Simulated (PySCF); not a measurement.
How long does B3LYP take for C3H6B2?

C3H6B2 (SMILES BC(B)C#C) has 11 atoms, and is taken here as neutral and with spin multiplicity 1. An NMR calculation at the B3LYP/pcSseg-2 level (264 basis functions) needed 28 s in PySCF, on 1 thread of an Arm Neoverse V2. Every run below took under a minute.

Neighbour distances: C–C 1.21 to 1.45 Å, B–C 1.57 Å, C–H 1.07 to 1.12 Å, B–H 1.21 Å. NMR calculations, computed with PySCF 2.14.0 (with in-house routines). Settings: pcSseg-2 (264 functions); density fitting.

Method  Mean C shielding (ppm)  Mean H shielding (ppm)  HOMO–LUMO gap (eV)  Wall time  Hardware
LDA     90.3                    24.07                   3.03                27 s       1 thread, Arm Neoverse V2
PBE     97.4                    24.76                   3.12                34 s       1 thread, Arm Neoverse V2
B3LYP   100.9                   25.29                   4.83                28 s       1 thread, Arm Neoverse V2
PBE0    104.6                   25.02                   5.28                46 s       1 thread, Arm Neoverse N1

With matching settings and hardware, B3LYP took about 0.84 times as long as PBE. A ratio under one can come from fewer iterations or a quieter host. No ratio to PBE is drawn for PBE0, since the runs differ in hardware.

Times are wall-clock times, each measured once on a host shared with other jobs, which makes it rough. The results hold for the settings shown, and need not be converged.
